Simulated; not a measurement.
# C4H10MgO: results and run times by method

C4H10MgO (SMILES CC(C)(C)[O][MgH]) has 16 atoms, and is taken here as neutral and with spin multiplicity 1. A run at the CCSD(T)/def2-SVP level (138 basis functions) needed 36 s, on 4 threads of an Arm Neoverse V1. Every run below took under a minute.

Neighbour distances include: Mg–O 1.77 Å, C–O 1.39 Å, C–C 1.53 Å, Mg–H 1.69 Å. Single points, computed with an electronic-structure code. Each one ran with 4 threads of an Arm Neoverse V1.

| Method | Basis | Energy (hartree) | Correlation energy (hartree) | HOMO–LUMO gap (eV) | Dipole (D) | Wall time | Notes |
| --- | --- | --- | --- | --- | --- | --- | --- |
| LDA | def2-TZVPP (327 functions) | −430.87079 | – | 4.41 | – | 2.6 s |  |
| BLYP-D4 | def2-TZVPP (327 functions) | −433.78839 | – | 4.34 | – | 4.4 s |  |
| B97M-V | def2-TZVPP (327 functions) | −433.81382 | – | 4.78 | – | 19 s |  |
| r²SCAN-D4 | def2-TZVPP (327 functions) | −433.70685 | – | 5.14 | 0.20 | 10 s | also forces |
| HSE06-D4 | def2-TZVPP (327 functions) | −433.47077 | – | 5.80 | – | 7.5 s |  |
| PBE0-D4 | def2-TZVPP (327 functions) | −433.49098 | – | 6.56 | – | 6.5 s |  |
| r²SCAN0-D4 | def2-TZVPP (327 functions) | −433.67836 | – | 7.05 | – | 11 s |  |
| B2PLYP | def2-TZVPP (327 functions) | −433.60001 | – | – | – | 13 s | 6 frozen orbitals |
| MP2 | def2-TZVPP (327 functions) | −433.03530 | −1.15081 | – | – | 8.5 s | 6 frozen orbitals |
| RPA@PBE | def2-TZVPP (327 functions) | −433.70337 | −1.87838 | – | – | 15 s | 6 frozen orbitals |
| CCSD(T) | def2-SVP (138 functions) | −432.45086 | −0.89611 | – | – | 36 s | 6 frozen orbitals |

On like hardware and at like settings, B2PLYP/def2-TZVPP took about 4.9 times as long as LDA/def2-TZVPP, MP2/def2-TZVPP about 3.3 times and RPA@PBE/def2-TZVPP about 5.9 times. No ratio to LDA/def2-TZVPP is drawn for r²SCAN-D4/def2-TZVPP or CCSD(T)/def2-SVP, since the runs differ in settings.

The CCSD(T)/def2-SVP run was launched with `dft run in.yaml --threads 4 --pin off --events-out ev --progress --plain --max-ram 11315MiB`.

Each time is the wall time of a single run on a shared host, where other jobs can slow it. The times of the program are those of a development build of December 2026. Unless noted, its times include a search for a lower state from other starts. The results hold for the settings shown, and need not be converged.
